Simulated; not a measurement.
# How long does PBE0 take for Li2I2?

Li2I2 has 4 atoms, and is taken here as neutral and with spin multiplicity 1. A run at the PBE0-D4/def2-TZVPD level (152 basis functions) needed 1.9 s, on 4 threads of an Arm Neoverse V1, building on an earlier run. Every run below took under ten seconds.

Neighbour distances: Li–I 2.52 to 2.66 Å. Single points, run with an electronic-structure code. Settings: def2-TZVPD (152 functions); no search from other starts; core potential; started from an earlier run. Hardware for each run: 4 threads of an Arm Neoverse V1.
- PBE-D4: 1.8 s; energy −610.55119 hartree, HOMO–LUMO gap 1.40 eV
- r²SCAN-D4: 2.9 s; energy −610.85077 hartree, HOMO–LUMO gap 2.52 eV
- PBE0-D4: 1.9 s; energy −610.61668 hartree, HOMO–LUMO gap 2.96 eV

No ratio to PBE-D4 is drawn for r²SCAN-D4 or PBE0-D4, because of a start from an earlier run.

The PBE0-D4 run was launched with `dft run in.yaml --threads 4 --pin off --events-out ev --progress --plain --max-ram 3916MiB`.

Each time is the wall time of a single run on a host shared with other jobs, which makes it rough. The program was a development build of December 2026, and later builds may differ in speed. The results hold for the settings shown, and need not be converged.
